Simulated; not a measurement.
# Ta2PdS6 at 6 levels of theory: results, times and hardware

The system is a crystal of composition Ta2PdS6. A run at the HSE06 level (9 atoms, 6×6×2 k mesh) took 4.2 min, on 4 threads of an Arm Neoverse V2.

Cell: 9 atoms, space group C2/m, edges of 6.164, 6.164 and 9.985 Å, angles of 114.7°, 114.7° and 30.9°, 19.49 Å³ per atom. Single points with forces, stress and bands on a path, computed with an electronic-structure code. Settings: no spin polarisation. Each run used 4 threads of an Arm Neoverse V2.
- PBE (plane waves to 420 eV with PAW; 8×8×4 mesh): 11 s; no gap, pressure 2.4 GPa, largest force 0.192 eV/Å
- r²SCAN (plane waves to 500 eV with PAW; 8×8×4 mesh): 22 s; no gap, pressure 1.2 GPa, largest force 0.046 eV/Å
- HSE06 (plane waves to 420 eV with PAW; 6×6×2 mesh): 4.2 min; gap 0.34 eV, pressure 0.2 GPa, largest force 0.256 eV/Å
- PBE0 (plane waves to 420 eV with PAW; 6×6×2 mesh; also fields on a grid): 4.5 min; gap 0.98 eV, pressure 0.2 GPa, largest force 0.254 eV/Å

No ratio to PBE is drawn for r²SCAN, HSE06 or PBE0, since the runs differ in settings.

Starting cell: 9 atoms, space group C2/m, edges of 6.022, 6.022 and 9.838 Å, angles of 113.8°, 113.8° and 31.3°, 18.67 Å³ per atom. Relaxations of cell and atoms, computed with an electronic-structure code. Settings: an 8×8×4 k mesh; no spin polarisation. Each run used 4 threads of an Arm Neoverse V2.
- PBE-D4 (plane waves to 420 eV with PAW): 44 s; relaxed volume 19.09 Å³/atom, no gap
- r²SCAN+rVV10 (plane waves to 500 eV with PAW; also fields on a grid): 2.9 min; relaxed volume 19.49 Å³/atom, no gap

No cost ratio is given, since the runs differ in settings.

The HSE06 run was launched with `dft run input.yaml --threads 4 --pin off --max-ram 7372MiB --backend cpu --events-out ev --progress --plain --runs-dir out`.

Times are wall-clock times, each measured once on a shared host, where other jobs can slow it. The times of the program are those of a development build of December 2026. Gaps are read on the k mesh, which can miss the band edges. The results hold for the settings shown, and need not be converged.
